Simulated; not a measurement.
# What PBE and CCSD(T) cost for ZnGe

ZnGe has 2 atoms, and is taken here as neutral and with spin multiplicity 1. A run at the CCSD(T)/def2-QZVPP level (189 basis functions) finished in 15 s, on one NVIDIA H100 GPU and 2 threads of an AMD EPYC 7R13 (Zen 3).

Neighbour distances: Zn–Ge 2.42 Å. Single points, computed with an electronic-structure code.

| Method | Basis | Energy (hartree) | Correlation energy (hartree) | Wall time | Hardware | Notes |
| --- | --- | --- | --- | --- | --- | --- |
| PBE | def2-SVP (63 functions) | −3855.22402 | – | 11 s | 1 thread, AMD EPYC 7R13 (Zen 3) | unrestricted |
| r²SCAN | def2-SVP (63 functions) | −3855.78678 | – | 27 s | 1 thread, AMD EPYC 7R13 (Zen 3) | unrestricted |
| HF | def2-SVP (63 functions) | −3852.60759 | – | 11 s | 1 thread, AMD EPYC 7R13 (Zen 3) | unrestricted |
| B3LYP | def2-SVP (63 functions) | −3855.90803 | – | 15 s | 1 thread, AMD EPYC 7R13 (Zen 3) | unrestricted |
| PBE0 | def2-SVP (63 functions) | −3855.29900 | – | 13 s | 1 thread, AMD EPYC 7R13 (Zen 3) | unrestricted |
| ωB97M-V | def2-SVP (63 functions) | −3855.59747 | – | 26 s | 1 thread, AMD EPYC 7R13 (Zen 3) | unrestricted |
| B2PLYP | def2-SVP (63 functions) | −3855.05578 | – | 8.5 s | 1 thread, AMD EPYC 7R13 (Zen 3) | 23 frozen orbitals; unrestricted |
| RPA@PBE | def2-SVP (63 functions) | −3853.06749 | −0.49241 | 19 s | 1 thread, AMD EPYC 7R13 (Zen 3) | 23 frozen orbitals; unrestricted |
| CCSD(T) | def2-SVP (63 functions) | −3852.94046 | −0.37717 | 6.0 s | 1 thread, AMD EPYC 7R13 (Zen 3) | 23 frozen orbitals |
| CCSD(T) | def2-QZVPP (189 functions) | −3853.77343 | −0.61327 | 15 s | 1 × NVIDIA H100 + 2 threads, AMD EPYC 7R13 (Zen 3) | 23 frozen orbitals |

No ratio to PBE/def2-SVP is drawn for the higher levels, because of different hardware or settings or searches for a lower state. ⟨S²⟩ of the unrestricted determinant reaches 1.34, against 0.00 for a pure spin state.

The CCSD(T)/def2-QZVPP run was launched with `dft run in.yaml --threads 2 --pin off --events-out ev --progress --plain --max-ram 24576MiB --backend cuda --devices 0, --max-vram 18GiB`.

Times are wall-clock times, each measured once on a host shared with other jobs, which makes it rough. Other jobs may have used the GPU too. The program was a development build of December 2026, and later builds may differ in speed. Unless noted, its times include a search for a lower state from other starts. The results hold for the settings shown, and need not be converged.
